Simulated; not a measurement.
# Pd2Cu at 7 levels of theory: results, times and hardware

Pd2Cu has 3 atoms, and is taken here as neutral and with spin multiplicity 4, which need not be its ground state. A run at the RPA@PBE/def2-TZVP level (125 basis functions) finished in 18 s, on 2 threads of an Arm Neoverse V1, building on an earlier run.

Neighbour distances: Pd–Pd 2.41 Å, Pd–Cu 2.53 Å. Single points, computed with an electronic-structure code. Settings: def2-TZVP (125 functions); unrestricted; no search from other starts; core potential; started from an earlier run. Hardware for each run: 2 threads of an Arm Neoverse V1.

| Method | Energy (hartree) | Correlation energy (hartree) | Wall time | Notes |
| --- | --- | --- | --- | --- |
| PBE-D4 | −1896.11216 | – | 22 s |  |
| r²SCAN-D4 | −1896.37484 | – | 55 s |  |
| HF | −1892.98578 | – | 15 s |  |
| BHLYP-D4 | −1895.99414 | – | 40 s |  |
| CAM-B3LYP-D4 | −1896.29508 | – | 24 s |  |
| r²SCANh-D4 | −1896.30235 | – | 86 s |  |
| RPA@PBE | −1894.68145 | −1.89158 | 18 s | 9 frozen orbitals |

No ratio to PBE-D4 is drawn for the higher levels, because of a start from an earlier run.

The RPA@PBE run was launched with `dft run in.yaml --threads 2 --pin off --events-out ev --progress --plain --max-ram 4352MiB`.

Each time is the wall time of a single run on a host shared with other jobs, which makes it rough. The times of the program are those of a development build of December 2026. The results hold for the settings shown, and need not be converged.
